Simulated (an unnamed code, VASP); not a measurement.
Ag2HgGeSe4: results and run times by method

The system is a crystal of composition Ag2HgGeSe4. A relaxation of cell and atoms at the r²SCAN+rVV10 level (8 atoms, 6×6×6 k mesh) finished in 2.5 min in the unnamed code, on 4 threads of an AMD EPYC 7B13 (Zen 3).

Starting cell: 8 atoms, space group I-4, edges of 7.186 Å, angles of 131°, 131° and 71.9°, 25.87 Å³ per atom. Relaxation of cell and atoms, run with the unnamed code. Settings: plane waves to 500 eV with PAW; a 6×6×6 k mesh; no spin polarisation. r²SCAN+rVV10 took 2.5 min on 4 threads of an AMD EPYC 7B13 (Zen 3). Result: relaxed volume 26.16 Å³/atom, gap 0.23 eV.

The cell is the same as at the start above. Single point with forces and stress, computed with VASP 6.6.1. Settings: plane waves to 500 eV with PAW (Ag, Ge_d, Hg, Se); a 6×6×6 k mesh; no spin polarisation; PBEsol. Result: no gap, pressure 0.1 GPa, largest force 0.028 eV/Å.

The r²SCAN+rVV10 run was launched with:
    dft run input.yaml --threads 4 --pin off --max-ram 4608MiB --backend cpu --events-out ev --progress --plain --runs-dir out

Times are wall-clock times, each measured once on a host shared with other jobs, which makes it rough. The unnamed code was a development build of December 2026, and later builds may differ in speed. Gaps are read on the k mesh, which can miss the band edges. The results hold for the settings shown, and need not be converged.
